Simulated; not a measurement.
How long does CCSD(T) take for LiGeNHOCl?

LiGeNHOCl has 6 atoms, and is taken here as neutral and with spin multiplicity 1. A run at the CCSD(T)/def2-SVP level (92 basis functions) took 11 s, on 1 thread of an Arm Neoverse V1.

Neighbour distances include: Ge–Cl 2.38 Å, Ge–O 1.90 Å, Ge–N 1.96 Å, Li–Ge 2.76 Å. Single points, computed with an electronic-structure code. Each one ran with 1 thread of an Arm Neoverse V1.

Method   Basis                       Energy (hartree)  Correlation energy (hartree)  Wall time  Notes
MP2      def2-TZVPP (185 functions)  −2673.26152       −0.92048                      7.8 s      16 frozen orbitals
CCSD(T)  def2-SVP (92 functions)     −2672.50432       −0.75245                      11 s       16 frozen orbitals

No ratio is drawn from the two times, since the runs differ in settings.

Another geometry was used too. Neighbour distances include: Ge–Cl 2.32 Å, Ge–O 1.89 Å, Ge–N 1.92 Å, Li–Ge 2.80 Å. Single point, computed with an electronic-structure code. Settings: def2-SVP (92 functions); no search from other starts. r²SCAN-D4 took 3.9 s on 1 thread of an Arm Neoverse V1. Result: energy −2674.76875 hartree.

The CCSD(T)/def2-SVP run was launched with:
    dft run input.yaml --threads 1 --pin off --max-ram 2610MiB --events-out events.jsonl --progress --plain --runs-dir runs

Each time is the wall time of a single run on a shared host, where other jobs can slow it. The times of the program are those of a development build of December 2026. Unless noted, its times include a search for a lower state from other starts. The results hold for the settings shown, and need not be converged.
